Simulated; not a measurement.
# The cost of calculations on C5H12Ge

C5H12Ge (SMILES C=C[C](C)(C)[GeH3]) has 18 atoms, and is taken here as neutral and with spin multiplicity 1. A run at the CCSD(T)/def2-SVP level (162 basis functions) took 89 s, on 2 threads of an Arm Neoverse V2. Every run below took under five minutes.

Neighbour distances: Ge–C 2.01 Å, C–C 1.34 to 1.54 Å, Ge–H 1.54 to 1.55 Å, C–H 1.09 to 1.10 Å. Single points, run with an electronic-structure code. Hardware for each run: 2 threads of an Arm Neoverse V2.
- PBE0 (def2-SVPD, 234 functions; also forces): 13 s; energy −2273.82523 hartree, HOMO–LUMO gap 7.00 eV, dipole 0.58 D
- MP2 (def2-TZVPP, 371 functions; 14 frozen orbitals): 19 s; energy −2272.85881 hartree, correlation energy −1.12864 hartree
- CCSD(T) (def2-SVP, 162 functions; 14 frozen orbitals): 89 s; energy −2272.30484 hartree, correlation energy −1.05018 hartree

No ratio to PBE0/def2-SVPD is drawn for MP2/def2-TZVPP or CCSD(T)/def2-SVP, since the runs differ in settings.

Another geometry was used too. Neighbour distances: Ge–C 2.01 Å, C–C 1.32 to 1.53 Å, Ge–H 1.50 Å, C–H 1.08 to 1.09 Å. Single point, run with an electronic-structure code. Settings: def2-SVP (162 functions); no search from other starts. r²SCAN-D4 took 4.8 s on 2 threads of an Arm Neoverse V2. Result: energy −2274.18638 hartree, HOMO–LUMO gap 5.64 eV.

The CCSD(T)/def2-SVP run was launched with `dft run input.yaml --threads 2 --pin off --max-ram 5220MiB --events-out events.jsonl --progress --plain --runs-dir runs`.

Each time is the wall time of a single run on a shared host, where other jobs can slow it. The program was a development build of December 2026, and later builds may differ in speed. Unless noted, its times include a search for a lower state from other starts. The results hold for the settings shown, and need not be converged.
